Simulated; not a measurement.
# The cost of calculations on CH5ClGeSi

CH5ClGeSi (SMILES [CH3][Ge](=[SiH2])[Cl]) has 9 atoms, and is taken here as neutral and with spin multiplicity 1. A run at the r²SCAN-D4/def2-SVP level (107 basis functions) finished in 1.3 s, on 2 threads of an Intel Xeon 6975P-C (Granite Rapids).

Neighbour distances include: Ge–Cl 2.23 Å, Ge–Si 2.45 Å, Ge–C 2.06 Å, Si–H 1.48 to 1.49 Å. Single points, run with an electronic-structure code. Hardware for each run: 2 threads of an Intel Xeon 6975P-C (Granite Rapids).
- r²SCAN-D4 (def2-SVP, 107 functions; no search from other starts): 1.3 s; energy −2867.16095 hartree, HOMO–LUMO gap 1.14 eV
- HF (STO-3G, 46 functions): 0.18 s; energy −2832.21972 hartree

No ratio is drawn from the two times, since the runs differ in settings.

The r²SCAN-D4/def2-SVP run was launched with `dft run input.yaml --threads 2 --pin off --max-ram 4350MiB --events-out events.jsonl --progress --plain --runs-dir runs`.

Each time is the wall time of a single run on a host shared with other jobs, which makes it rough. The times of the program are those of a development build of December 2026. Unless noted, its times include a search for a lower state from other starts. Results belong to these settings; their convergence is not shown here.
